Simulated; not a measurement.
# What PBE and HSE06 cost for BeZnO2

The system is a crystal of composition BeZnO2. A run at the HSE06 level (4 atoms, 6×6×4 k mesh) finished in 84 s, on 2 threads of an Arm Neoverse N1.

Cell: 4 atoms, space group P-4m2, edges of 2.889, 2.889 and 4.350 Å, angles of 90°, 9.08 Å³ per atom. Single points with forces, stress and bands on a path, run with an electronic-structure code. Settings: no spin polarisation. Each run used 2 threads of an Arm Neoverse N1.
- PBE (plane waves to 420 eV with PAW; 8×8×6 mesh): 5.8 s; gap 2.50 eV, pressure 5.9 GPa, largest force 0.221 eV/Å
- r²SCAN (plane waves to 500 eV with PAW; 8×8×6 mesh): 10 s; gap 3.04 eV, pressure 0.0 GPa, largest force 0.000 eV/Å
- HSE06 (plane waves to 420 eV with PAW; 6×6×4 mesh; also fields on a grid): 84 s; gap 4.29 eV, pressure 0.5 GPa, largest force 0.005 eV/Å
- PBE0 (plane waves to 420 eV with PAW; 6×6×4 mesh): 82 s; gap 5.02 eV, pressure 0.4 GPa, largest force 0.006 eV/Å

No ratio to PBE is drawn for r²SCAN, HSE06 or PBE0, since the runs differ in settings.

Starting cell: 4 atoms, space group P-4m2, edges of 2.922, 2.922 and 4.393 Å, angles of 90°, 9.38 Å³ per atom. Relaxation of cell and atoms, computed with an electronic-structure code. Further output: fields on a grid. Settings: plane waves to 500 eV with PAW; an 8×8×6 k mesh; no spin polarisation. r²SCAN took 39 s on 2 threads of an Arm Neoverse N1. Result: relaxed volume 9.08 Å³/atom, gap 3.04 eV.

The HSE06 run was launched with `dft run input.yaml --threads 2 --pin off --max-ram 2211MiB --backend cpu --events-out ev --progress --plain --runs-dir out`.

Times are wall-clock times, each measured once on a host shared with other jobs, which makes it rough. The times of the program are those of a development build of December 2026. Gaps are read on the k mesh, which can miss the band edges. Results belong to these settings; their convergence is not shown here.
